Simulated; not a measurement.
# HgBr2: results and run times by method

The system is a crystal of composition HgBr2. A relaxation of cell and atoms at the r²SCAN+rVV10 level (6 atoms, 6×6×6 k mesh) took 5.7 min, on 2 threads of an AMD EPYC (Zen 3).

Starting cell: 6 atoms, space group I4_1/amd, edges of 6.853 Å, angles of 125.1°, 125.1° and 81.3°, 34.56 Å³ per atom. Relaxation of cell and atoms, run with an electronic-structure code. Further output: fields on a grid. Settings: plane waves to 500 eV with PAW; a 6×6×6 k mesh; no spin polarisation. r²SCAN+rVV10 took 5.7 min on 2 threads of an AMD EPYC (Zen 3). Result: relaxed volume 32.98 Å³/atom, gap 2.58 eV.

Starting cell: 6 atoms, space group P1, edges of 6.797, 6.821 and 6.851 Å, angles of 125.1°, 124.5° and 80.8°, 34.58 Å³ per atom. Relaxation of cell and atoms, computed with an electronic-structure code. Settings: plane waves to 420 eV with PAW; a 4×4×4 k mesh; no spin polarisation. PBEsol took 2.9 min on 2 threads of an AMD EPYC (Zen 3). Result: relaxed volume 34.54 Å³/atom, gap 2.22 eV.

The r²SCAN+rVV10 run was launched with `dft run input.yaml --threads 2 --pin off --max-ram 2211MiB --backend cpu --events-out ev --progress --plain --runs-dir out`.

Each time is the wall time of a single run on a host shared with other jobs, which makes it rough. The program was a development build of December 2026, and later builds may differ in speed. Gaps are read on the k mesh, which can miss the band edges. Results belong to these settings; their convergence is not shown here.
